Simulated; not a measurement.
# Timings for C3H4Mg: PBE, PBE0 and more

C3H4Mg has 8 atoms, and is taken here as neutral and with spin multiplicity 3, which need not be its ground state. A run at the PBE0-D4/def2-TZVP level (149 basis functions) needed 4.1 s, on 4 threads of an Arm Neoverse V1. Every run below took under a minute.

Neighbour distances: Mg–C 2.03 to 2.08 Å, C–C 1.23 Å, C–H 1.07 to 1.10 Å. Single points, computed with an electronic-structure code. Settings: def2-TZVP (149 functions); unrestricted; no search from other starts. Each one ran with 4 threads of an Arm Neoverse V1.

| Method | Energy (hartree) | Wall time | Notes |
| --- | --- | --- | --- |
| PBE-D4 | −316.32315 | 19 s | started from an earlier run |
| r²SCAN-D4 | −316.50360 | 31 s | started from an earlier run |
| PBE0-D4 | −316.34485 | 4.1 s |  |

No ratio to PBE-D4 is drawn for r²SCAN-D4 or PBE0-D4, because of different settings or a start from an earlier run.

The PBE0-D4 run was launched with `dft run in.yaml --threads 4 --pin off --events-out ev --progress --plain --max-ram 3916MiB`.

Times are wall-clock times, each measured once on a shared host, where other jobs can slow it. The times of the program are those of a development build of December 2026. The results hold for the settings shown, and need not be converged.
